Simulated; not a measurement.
# Timings for AgAl47N48: PBEsol and HSE06

The system is a supercell of composition AgAl47N48 with a charge of −2 per cell. A run at the HSE06 level (96 atoms, 1×1×1 shifted k mesh) took 10 min, on 7 threads of an Arm Neoverse V2.

Cell: 96 atoms, edges of 9.341, 10.787 and 9.967 Å, angles of 90°, 10.46 Å³ per atom. Single point with forces, populations and analysis of states, computed with an electronic-structure code. Settings: plane waves to 420 eV with PAW; a 1×1×1 shifted k mesh; no spin polarisation; symmetry off. HSE06 took 10 min on 7 threads of an Arm Neoverse V2. Result: gap 4.80 eV, largest force 0.212 eV/Å.

Starting cell: 96 atoms, edges of 9.341, 10.787 and 9.967 Å, angles of 90°, 10.46 Å³ per atom. Its atoms' positions may differ from those above. Relaxation of the atoms, computed with an electronic-structure code. Further output: populations. Settings: plane waves to 420 eV with PAW; a 1×1×1 shifted k mesh; no spin polarisation; symmetry off. PBEsol took 3.6 min on 7 threads of an Arm Neoverse V2. Result: gap 3.46 eV.

The HSE06 run was launched with `dft run in.yaml --threads 7 --pin off --max-ram 13300MiB --runs-dir r --events-out ev --progress --plain`.

Each time is the wall time of a single run on a host shared with other jobs, which makes it rough. The program was a development build of December 2026, and later builds may differ in speed. Gaps lie between the cell's highest filled and lowest empty level on the k mesh. The results hold for the settings shown, and need not be converged.
